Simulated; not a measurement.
# What PBE and RPA@PBE cost for Cd6H18Te6

Cd6H18Te6 has 30 atoms, and is taken here as neutral and with spin multiplicity 1. A run at the RPA@PBE/def2-SVP level (432 basis functions) needed 16 s, on one NVIDIA H100 GPU and 2 threads of an AMD EPYC 7R13 (Zen 3), building on an earlier run. Every run below took under a minute.

Neighbour distances: Cd–Te 2.87 to 3.26 Å, Te–H 1.68 Å, Cd–H 1.69 to 1.71 Å, H–H 0.77 Å. No bond of normal length joins Cd6H12Te6, H2, H2 and H2, which come within 2.40 Å. Single points, computed with an electronic-structure code. Settings: no search from other starts; core potential; started from an earlier run. Each run used one NVIDIA H100 GPU and 2 threads of an AMD EPYC 7R13 (Zen 3).

| Method | Basis | Energy (hartree) | Correlation energy (hartree) | HOMO–LUMO gap (eV) | Dipole (D) | Wall time | Notes |
| --- | --- | --- | --- | --- | --- | --- | --- |
| BLYP-D4 | def2-TZVP (648 functions) | −2625.14798 | – | 2.88 | – | 11 s | density fitting |
| PBE-D4 | def2-TZVP (648 functions) | −2625.66207 | – | 2.92 | – | 9.0 s | density fitting |
| r²SCAN-D4 | def2-TZVP (648 functions) | −2626.66626 | – | 3.22 | 3.86 | 12 s | density fitting; also forces |
| PBE0-D4 | def2-TZVP (648 functions) | −2625.73050 | – | 4.51 | 3.83 | 16 s | density fitting; also forces |
| r²SCANh-D4 | def2-TZVP (648 functions) | −2626.51014 | – | 3.81 | – | 8.5 s | density fitting |
| B2PLYP | def2-TZVP (648 functions) | −2623.66785 | – | – | – | 13 s | 24 frozen orbitals; density fitting |
| MP2 | def2-SVP (432 functions) | −2616.60286 | −3.17304 | – | – | 8.5 s | 24 frozen orbitals |
| RPA@PBE | def2-SVP (432 functions) | −2617.82100 | −4.62156 | – | – | 16 s | 24 frozen orbitals |

No ratio to PBE-D4/def2-TZVP is drawn for the higher levels, because of different settings or a start from an earlier run.

The RPA@PBE/def2-SVP run was launched with `dft run in.yaml --threads 2 --pin off --events-out ev --progress --plain --max-ram 32768MiB --backend cuda --devices 0, --max-vram 18GiB`.

Each time is the wall time of a single run on a host shared with other jobs, which makes it rough. Other jobs may have used the GPU too. The times of the program are those of a development build of December 2026. Results belong to these settings; their convergence is not shown here.
